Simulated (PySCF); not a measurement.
# The cost of calculations on C3H6O2Si2

C3H6O2Si2 (SMILES C#C[SiH]1OC[SiH2]O1) has 13 atoms, and is taken here as neutral and with spin multiplicity 1. A run at the PBE0/6-311G** level (178 basis functions) finished in 8.1 s in PySCF, on 1 thread of an AMD EPYC 7B13 (Zen 3). Every run below took under a minute.

Neighbour distances include: Si–O 1.62 to 1.66 Å, Si–C 1.85 to 1.93 Å, C–O 1.42 Å, C–C 1.20 Å. NMR calculation with field gradients, computed with PySCF 2.14.0 (with in-house routines). Settings: pcSseg-1 (163 functions); density fitting; continuum solvent, acetonitrile. ωB97X-D took 22 s on 1 thread of an AMD EPYC 7B13 (Zen 3). Result: mean C shielding 105.5 ppm, mean H shielding 27.56 ppm, HOMO–LUMO gap 11.54 eV.

The geometry is the same as above. Single point, computed with PySCF 2.14.0 (with in-house routines). Settings: 6-311G** (178 functions); density fitting; continuum solvent, benzene. PBE0 took 8.1 s on 1 thread of an AMD EPYC 7B13 (Zen 3). Result: energy −846.93521 hartree, HOMO–LUMO gap 7.86 eV, dipole 1.19 D.

Times are wall-clock times, each measured once on a host shared with other jobs, which makes it rough. The results hold for the settings shown, and need not be converged.
